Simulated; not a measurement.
# Timings for BeTi3: PBE and r²SCAN

The system is a crystal of composition BeTi3. A relaxation of cell and atoms at the r²SCAN level (4 atoms, 6×6×6 k mesh) finished in 18 s, on 1 thread of a virtual AMD Turin (Zen 5). Every run below took under a minute.

Starting cell: 4 atoms, space group Fm-3m, edges of 4.482 Å, angles of 60°, 15.91 Å³ per atom. Relaxations of cell and atoms, computed with an electronic-structure code. Settings: a 6×6×6 k mesh; no spin polarisation.

| Method | Basis | Relaxed volume (Å³/atom) | Gap (eV) | Wall time | Hardware |
| --- | --- | --- | --- | --- | --- |
| PBE | PAW, 420 eV | 15.03 | none | 11 s | 1 thread, Arm Neoverse N1 |
| r²SCAN | PAW, 500 eV | 14.91 | none | 18 s | 1 thread, virtual AMD Turin (Zen 5) |

No cost ratio is given, since the runs differ in hardware and settings.

The r²SCAN run was launched with `dft run input.yaml --threads 1 --pin off --max-ram 3072MiB --backend cpu --events-out ev --progress --plain --runs-dir out`.

Times are wall-clock times, each measured once on a shared host, where other jobs can slow it. The times of the program are those of a development build of December 2026. Results belong to these settings; their convergence is not shown here.
